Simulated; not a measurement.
# How long does r²SCAN take for Ag5Cu3I8?

The system is a periodic cell of composition Ag5Cu3I8. A run at the r²SCAN level (64 atoms, 1×1×1 shifted k mesh) needed 7.6 s, on one NVIDIA GB200 GPU and 8 threads of an Arm Neoverse V2. Every run below took under ten seconds.

Cell: 64 atoms, space group P1, edges of 12.505 Å, angles of 90°, 30.55 Å³ per atom. Single point with forces, populations and analysis of states, computed with an electronic-structure code. Settings: plane waves to 500 eV with PAW; a 1×1×1 shifted k mesh; no spin polarisation; symmetry off. r²SCAN took 7.6 s on one NVIDIA GB200 GPU and 8 threads of an Arm Neoverse V2. Result: gap 2.27 eV, largest force 0.083 eV/Å.

Starting cell: 64 atoms, space group P1, edges of 12.514 Å, angles of 90°, 30.62 Å³ per atom. Relaxation of the atoms and part of the cell, computed with an electronic-structure code. Further output: populations. Settings: plane waves to 420 eV with PAW; a 1×1×1 shifted k mesh; no spin polarisation; symmetry off. PBEsol took 8.4 s on one NVIDIA GB200 GPU and 8 threads of an Arm Neoverse V2. Result: relaxed volume 30.55 Å³/atom, gap 1.79 eV.

The r²SCAN run was launched with `dft run in.yaml --threads 8 --pin off --max-ram 118750MiB --runs-dir r --events-out ev --progress --plain --backend cuda --devices 0, --max-vram 170GiB`.

Times are wall-clock times, each measured once on a shared host, where other jobs can slow it. Other jobs may have used the GPU too. The program was a development build of December 2026, and later builds may differ in speed. Gaps are read on the k mesh, which can miss the band edges. Results belong to these settings; their convergence is not shown here.
